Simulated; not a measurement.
# What LDA and CCSD(T) cost for C7H5N3

C7H5N3 (SMILES C=CCC(C#N)(C#N)C#N) has 15 atoms, and is taken here as neutral and with spin multiplicity 1. A run at the CCSD(T)/def2-TZVPP level (380 basis functions) needed 18 s, on one NVIDIA H100 GPU and 2 threads of an AMD EPYC 7R13 (Zen 3). Every run below took under a minute.

Neighbour distances: C–N 1.15 Å, C–C 1.32 to 1.57 Å, C–H 1.08 to 1.09 Å. Single points, run with an electronic-structure code. Hardware for each run: one NVIDIA H100 GPU and 2 threads of an AMD EPYC 7R13 (Zen 3).

| Method | Basis | Energy (hartree) | Correlation energy (hartree) | HOMO–LUMO gap (eV) | Dipole (D) | Wall time | Notes |
| --- | --- | --- | --- | --- | --- | --- | --- |
| LDA | def2-TZVPP (380 functions) | −430.25134 | – | 5.17 | – | 3.5 s |  |
| BLYP-D4 | def2-TZVPP (380 functions) | −433.96939 | – | 5.21 | – | 3.7 s |  |
| B97M-V | def2-TZVPP (380 functions) | −434.05108 | – | 5.74 | – | 5.5 s |  |
| r²SCAN-D4 | def2-TZVPP (380 functions) | −433.81416 | – | 5.63 | 4.19 | 5.0 s | also forces |
| CAM-B3LYP-D4 | def2-TZVPP (380 functions) | −433.85688 | – | 9.92 | – | 6.0 s |  |
| HSE06-D4 | def2-TZVPP (380 functions) | −433.52977 | – | 6.62 | – | 5.5 s |  |
| PBE0-D4 | def2-TZVPP (380 functions) | −433.55375 | – | 7.41 | – | 4.4 s |  |
| PBE-QIDH | def2-TZVPP (380 functions) | −433.47488 | – | – | – | 4.4 s | 10 frozen orbitals |
| MP2 | def2-QZVPP (720 functions) | −433.18942 | −1.75602 | – | – | 6.5 s | 10 frozen orbitals |
| RPA@PBE | def2-TZVPP (380 functions) | −433.88312 | −2.55988 | – | – | 12 s | 10 frozen orbitals |
| CCSD(T) | def2-TZVPP (380 functions) | −433.17467 | −1.75829 | – | – | 18 s | 10 frozen orbitals |

No ratio to LDA/def2-TZVPP is drawn for the higher levels, because of different settings or a GPU on a shared host.

The CCSD(T)/def2-TZVPP run was launched with `dft run in.yaml --threads 2 --pin off --events-out ev --progress --plain --max-ram 32768MiB --backend cuda --devices 0, --max-vram 18GiB`.

Each time is the wall time of a single run on a host shared with other jobs, which makes it rough. Other jobs may have used the GPU too. The program was a development build of December 2026, and later builds may differ in speed. Unless noted, its times include a search for a lower state from other starts. The results hold for the settings shown, and need not be converged.
